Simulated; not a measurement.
# C5H5BrN2 at 3 levels of theory: results, times and hardware

C5H5BrN2 (SMILES Nc1cncc(Br)c1) has 13 atoms, and is taken here as neutral and with spin multiplicity 1. A run at the CCSD(T)/def2-SVP level (155 basis functions) took 2.6 min, on 2 threads of an Intel Xeon at 2.5 GHz (Skylake/Cascade Lake).

Neighbour distances include: C–Br 1.88 Å, C–N 1.32 to 1.37 Å, C–C 1.39 to 1.41 Å, N–H 1.01 Å. Single points, computed with an electronic-structure code. Each one ran with 2 threads of an Intel Xeon at 2.5 GHz (Skylake/Cascade Lake).
- MP2 (def2-TZVPP, 335 functions; 16 frozen orbitals): 53 s; energy −2875.13400 hartree, correlation energy −1.46823 hartree
- CCSD(T) (def2-SVP, 155 functions; 16 frozen orbitals): 2.6 min; energy −2874.29896 hartree, correlation energy −1.28629 hartree

No cost ratio is given, since the runs differ in settings.

Another geometry was used too. Neighbour distances include: C–Br 1.90 Å, C–N 1.31 to 1.37 Å, C–C 1.38 to 1.40 Å, N–H 1.01 Å. Single point, computed with an electronic-structure code. Settings: def2-SVP (155 functions); no search from other starts. r²SCAN-D4 took 7.5 s on 2 threads of an Intel Xeon at 2.5 GHz (Skylake/Cascade Lake). Result: energy −2876.48827 hartree, HOMO–LUMO gap 4.02 eV.

The CCSD(T)/def2-SVP run was launched with `dft run input.yaml --threads 2 --pin off --max-ram 5220MiB --events-out events.jsonl --progress --plain --runs-dir runs`.

Times are wall-clock times, each measured once on a host shared with other jobs, which makes it rough. The times of the program are those of a development build of December 2026. Unless noted, its times include a search for a lower state from other starts. The results hold for the settings shown, and need not be converged.
